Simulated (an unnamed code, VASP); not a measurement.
Ga4Al11P15 at 2 levels of theory: results, times and hardware

The system is an interface cell of composition Ga4Al11P15. A run at the HSE06 level (30 atoms, 4×4×1 k mesh) needed 13 s in the unnamed code, on one NVIDIA GB200 GPU and 8 threads of an Arm Neoverse V2.

Cell: 30 atoms, edges of 3.846, 3.846 and 47.400 Å, angles of 90°, 90° and 120°. Single point with forces, populations and analysis of states, computed with the unnamed code. Settings: plane waves to 420 eV with PAW; a 4×4×1 k mesh; no spin polarisation. HSE06 took 13 s on one NVIDIA GB200 GPU and 8 threads of an Arm Neoverse V2. Result: gap 1.90 eV, largest force 0.085 eV/Å.

The cell is the same as above. Single point with forces and stress, run with VASP 6.6.1. Settings: plane waves to 400 eV with PAW (Al, Ga_d, P); a 6×6×1 k mesh; no spin polarisation; PBEsol with 1 MPI rank on an Intel Xeon. Result: gap 1.10 eV, largest force 0.013 eV/Å.

The HSE06 run was launched with:
    dft run in.yaml --threads 8 --pin off --max-ram 118750MiB --runs-dir r --events-out ev --progress --plain --backend cuda --devices 0, --max-vram 170GiB

Each time is the wall time of a single run on a shared host, where other jobs can slow it. Other jobs may have used the GPU too. The unnamed code was a development build of December 2026, and later builds may differ in speed. Gaps lie between the cell's highest filled and lowest empty level on the k mesh. Results belong to these settings; their convergence is not shown here.
